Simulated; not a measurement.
# How long does HSE06 take for Mg26HO27?

The system is a supercell of composition Mg26HO27 with a charge of −1 per cell. A run at the HSE06 level (54 atoms, 1×1×1 shifted k mesh) finished in 27 s, on 8 threads of an AMD EPYC 9R45 (Zen 5), building on an earlier run.

Cell: 54 atoms, edges of 9.025 Å, angles of 60°, 9.63 Å³ per atom. Single points with forces, computed with an electronic-structure code. Settings: no spin polarisation. Each one ran with 8 threads of an AMD EPYC 9R45 (Zen 5).

| Method | Basis | k mesh | Gap (eV) | Largest force (eV/Å) | Wall time | Notes |
| --- | --- | --- | --- | --- | --- | --- |
| PBE | PAW (an earlier set), 420 eV | 2×2×2 shifted | 4.76 | 0.114 | 6.3 s | started from an earlier run; also populations and analysis of states |
| r²SCAN | PAW (an earlier set), 500 eV | 2×2×2 shifted | 5.60 | 0.324 | 9.1 s |  |
| HSE06 | PAW (an earlier set), 420 eV | 1×1×1 shifted | 6.53 | 0.551 | 27 s | started from an earlier run; also populations and analysis of states |

No ratio to PBE is drawn for r²SCAN or HSE06, since the runs differ in settings.

The HSE06 run was launched with `dft run input.yaml --threads 8 --pin off --max-ram 19783MiB --backend cpu --events-out ev --progress --plain --runs-dir out`.

Each time is the wall time of a single run on a shared host, where other jobs can slow it. The program was a development build of December 2026, and later builds may differ in speed. Gaps lie between the cell's highest filled and lowest empty level on the k mesh. The 1×1×1 mesh is coarse, and a denser one would cost more. The results hold for the settings shown, and need not be converged.
